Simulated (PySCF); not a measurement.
# C7H12O at 3 levels of theory: results, times and hardware

C7H12O (SMILES OCC1CC=CCC1) has 20 atoms, and is taken here as neutral and with spin multiplicity 1. An NMR calculation at the PBE0/pcSseg-1 level (196 basis functions) took 28 s in PySCF, on 1 thread of an Arm Neoverse V1.

Neighbour distances: C–O 1.41 Å, C–C 1.32 to 1.53 Å, O–H 0.96 Å, C–H 1.08 to 1.10 Å. NMR calculations, computed with PySCF 2.14.0 (with in-house routines). Settings: density fitting. Each one ran with 1 thread of an Arm Neoverse V1.

| Method | Basis | Mean C shielding (ppm) | Mean H shielding (ppm) | HOMO–LUMO gap (eV) | Wall time | Notes |
| --- | --- | --- | --- | --- | --- | --- |
| PBE | pcSseg-1 (196 functions) | 113.5 | 28.71 | 5.49 | 50 s | continuum solvent, water |
| PBE0 | pcSseg-1 (196 functions) | 119.2 | 29.01 | 7.66 | 28 s |  |
| WP04 | def2-SVPD (259 functions) | 122.1 | 29.49 | 6.62 | 48 s | also field gradients |

No ratio to PBE/pcSseg-1 is drawn for PBE0/pcSseg-1 or WP04/def2-SVPD, since the runs differ in settings.

Times are wall-clock times, each measured once on a shared host, where other jobs can slow it. Results belong to these settings; their convergence is not shown here.
